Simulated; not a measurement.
# What PBE and r²SCAN cost for GdTe

The system is a crystal of composition GdTe. A run at the r²SCAN level (2 atoms, 7×7×7 k mesh) took 12 s, on 2 threads of an Arm Neoverse V2.

Cell: 2 atoms, space group R-3m, edges of 5.390 Å, angles of 34.3°, 22.16 Å³ per atom. Single points with forces and stress, computed with an electronic-structure code. Settings: spin-polarised.

| Method | Basis | k mesh | Gap (eV) | Pressure (GPa) | Net moment (μB) | Wall time | Hardware | Notes |
| --- | --- | --- | --- | --- | --- | --- | --- | --- |
| PBE | PAW, 420 eV | 10×10×10 | none | 21.9 | 7.16 | 11 s | 2 threads, Arm Neoverse V2 |  |
| PBEsol+U | all-electron LAPW | 7×7×7 | none | 20.4 | – | 15 min | 2 threads, Arm Neoverse V1 | U = 4 eV on Gd; total moment held |
| r²SCAN | PAW, 500 eV | 7×7×7 | none | 22.3 | 7.40 | 12 s | 2 threads, Arm Neoverse V2 |  |

No ratio to PBE is drawn for r²SCAN, since the runs differ in settings.

The r²SCAN run was launched with `dft run input.yaml --threads 2 --pin off --max-ram 5632MiB --backend cpu --events-out ev --progress --plain --runs-dir out`.

Each time is the wall time of a single run on a shared host, where other jobs can slow it. The program was a development build of December 2026, and later builds may differ in speed. With spin, its times can include a search for a lower state. Some runs may not have reached the lowest state. Results belong to these settings; their convergence is not shown here.
